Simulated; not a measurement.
# What HF and r²SCAN cost for Al2BHCl2

Al2BHCl2 has 6 atoms, and is taken here as neutral and with spin multiplicity 1. A run at the r²SCAN-D4/def2-SVP level (91 basis functions) finished in 1.9 s, on 1 thread of an Intel Xeon 6975P-C (Granite Rapids).

Neighbour distances: Al–Cl 2.09 Å, Al–Al 2.70 Å, Al–B 1.97 to 2.01 Å, Cl–H 1.28 Å. No bond of normal length joins Al2BCl and HCl, which come within 2.77 Å. Single points, computed with an electronic-structure code. Hardware for each run: 1 thread of an Intel Xeon 6975P-C (Granite Rapids).
- r²SCAN-D4 (def2-SVP, 91 functions; no search from other starts): 1.9 s; energy −1430.04205 hartree, HOMO–LUMO gap 0.24 eV
- HF (STO-3G, 42 functions): 0.81 s; energy −1411.90314 hartree

No ratio is drawn from the two times, since the runs differ in settings.

The r²SCAN-D4/def2-SVP run was launched with `dft run input.yaml --threads 1 --pin off --max-ram 2610MiB --events-out events.jsonl --progress --plain --runs-dir runs`.

Times are wall-clock times, each measured once on a shared host, where other jobs can slow it. The program was a development build of December 2026, and later builds may differ in speed. Unless noted, its times include a search for a lower state from other starts. The results hold for the settings shown, and need not be converged.
